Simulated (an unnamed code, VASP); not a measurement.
# How long does r²SCAN take for Cs2ZrI6?

The system is a periodic cell of composition Cs2ZrI6. A relaxation of cell and atoms at the r²SCAN+rVV10 level (9 atoms, 6×6×2 k mesh) finished in 5.2 min in the unnamed code, on 4 threads of an Intel Xeon 6975P-C (Granite Rapids).

Starting cell: 9 atoms, edges of 7.499, 7.499 and 12.786 Å, angles of 89.9°, 89.9° and 32.5°, 42.91 Å³ per atom. Relaxation of cell and atoms, run with the unnamed code. Settings: plane waves to 500 eV with PAW; a 6×6×2 k mesh; no spin polarisation. r²SCAN+rVV10 took 5.2 min on 4 threads of an Intel Xeon 6975P-C (Granite Rapids). Result: relaxed volume 43.82 Å³/atom, gap 0.05 eV.

The cell is the same as at the start above. Single point with forces and stress, run with VASP 6.6.1. Settings: plane waves to 500 eV with PAW (Cs_sv, I, Zr_sv); a 4×4×2 k mesh; no spin polarisation; PBEsol. Result: gap 0.03 eV, pressure 0.0 GPa, largest force 0.012 eV/Å.

The r²SCAN+rVV10 run was launched with `dft run input.yaml --threads 4 --pin off --max-ram 4608MiB --backend cpu --events-out ev --progress --plain --runs-dir out`.

Each time is the wall time of a single run on a shared host, where other jobs can slow it. The times of the unnamed code are those of a development build of December 2026. Gaps are read on the k mesh, which can miss the band edges. The results hold for the settings shown, and need not be converged.
